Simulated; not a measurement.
# C14H14F2O3S2 at 4 levels of theory: results, times and hardware

C14H14F2O3S2 has 35 atoms, and is taken here with a charge of −1 and with spin multiplicity 2. A run at the RPA@PBE/cc-pVDZ level (372 basis functions) took 22 s, on one NVIDIA H100 GPU and 2 threads of an AMD EPYC 7R13 (Zen 3). Every run below took under a minute.

Neighbour distances include: S–O 1.48 to 1.53 Å, C–S 1.81 to 1.82 Å, C–F 1.35 Å, C–C 1.40 to 1.41 Å. No bond of normal length joins C8H11S and C6H3F2O3S, which come within 2.34 Å. Single points, computed with an electronic-structure code. Settings: no search from other starts. Each one ran with one NVIDIA H100 GPU and 2 threads of an AMD EPYC 7R13 (Zen 3).
- PBE-D4 (def2-TZVP, 747 functions; unrestricted; density fitting; started from an earlier run): 12 s; energy −1762.64278 hartree
- CAM-B3LYP-D4 (def2-TZVP, 747 functions; unrestricted; density fitting; started from an earlier run): 13 s; energy −1763.65855 hartree
- PBE0-D4 (def2-TZVP, 747 functions; unrestricted; density fitting): 15 s; energy −1762.71683 hartree
- RPA@PBE (cc-pVDZ, 372 functions; 29 frozen orbitals; restricted open-shell): 22 s; energy −1761.20365 hartree, correlation energy −4.74514 hartree

No ratio to PBE-D4/def2-TZVP is drawn for CAM-B3LYP-D4/def2-TZVP, PBE0-D4/def2-TZVP or RPA@PBE/cc-pVDZ, because of different settings or a start from an earlier run. The highest filled level lies above zero in at least one run, where the extra charge is then held only by the finite basis.

The RPA@PBE/cc-pVDZ run was launched with `dft run in.yaml --threads 2 --pin off --events-out ev --progress --plain --max-ram 32768MiB --backend cuda --devices 0, --max-vram 18GiB`.

Each time is the wall time of a single run on a shared host, where other jobs can slow it. Other jobs may have used the GPU too. The times of the program are those of a development build of December 2026. Results belong to these settings; their convergence is not shown here.
